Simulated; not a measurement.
# What BLYP and CCSD(T) cost for C2H10GaP

C2H10GaP (SMILES [CH3][GaH-]([CH3])[PH3+]) has 14 atoms, and is taken here as neutral and with spin multiplicity 1. A run at the CCSD(T)/def2-TZVPP level (292 basis functions) finished in 5.6 min, on 4 threads of an Arm Neoverse V1.

Neighbour distances include: Ga–P 2.59 Å, Ga–C 1.99 Å, Ga–H 1.59 Å, P–H 1.41 Å. Single points, run with an electronic-structure code. Hardware for each run: 4 threads of an Arm Neoverse V1.

| Method | Basis | Energy (hartree) | Correlation energy (hartree) | HOMO–LUMO gap (eV) | Dipole (D) | Wall time | Notes |
| --- | --- | --- | --- | --- | --- | --- | --- |
| BLYP-D4 | def2-TZVPP (292 functions) | −2348.48980 | – | 5.01 | – | 2.9 s |  |
| revPBE-D4 | def2-TZVPP (292 functions) | −2348.26334 | – | 5.04 | – | 2.9 s |  |
| B97M-V | def2-TZVPP (292 functions) | −2348.01270 | – | 5.41 | – | 13 s |  |
| r²SCAN-D4 | def2-TZVPP (292 functions) | −2348.37883 | – | 5.53 | 3.39 | 7.0 s | also forces |
| BHLYP-D4 | def2-TZVPP (292 functions) | −2348.39508 | – | 9.13 | – | 4.7 s |  |
| HSE06-D4 | def2-TZVPP (292 functions) | −2347.97213 | – | 6.34 | – | 4.9 s |  |
| PBE0-D4 | def2-TZVPP (292 functions) | −2347.98645 | – | 7.12 | – | 4.8 s |  |
| B2PLYP | def2-TZVPP (292 functions) | −2347.89007 | – | – | – | 8.0 s | 16 frozen orbitals |
| MP2 | def2-QZVPP (573 functions) | −2346.69107 | −1.06478 | – | – | 36 s | 16 frozen orbitals |
| RPA@PBE | def2-TZVPP (292 functions) | −2346.85531 | −1.34938 | – | – | 7.0 s | 16 frozen orbitals |
| CCSD(T) | def2-TZVPP (292 functions) | −2346.44153 | −0.86944 | – | – | 5.6 min | 16 frozen orbitals |

With matching settings and hardware, B2PLYP/def2-TZVPP took about 2.8 times as long as BLYP-D4/def2-TZVPP, RPA@PBE/def2-TZVPP about 2.5 times and CCSD(T)/def2-TZVPP about 120 times. No ratio to BLYP-D4/def2-TZVPP is drawn for r²SCAN-D4/def2-TZVPP or MP2/def2-QZVPP, since the runs differ in settings.

The CCSD(T)/def2-TZVPP run was launched with `dft run in.yaml --threads 4 --pin off --events-out ev --progress --plain --max-ram 11315MiB`.

Each time is the wall time of a single run on a shared host, where other jobs can slow it. The program was a development build of December 2026, and later builds may differ in speed. Unless noted, its times include a search for a lower state from other starts. Results belong to these settings; their convergence is not shown here.
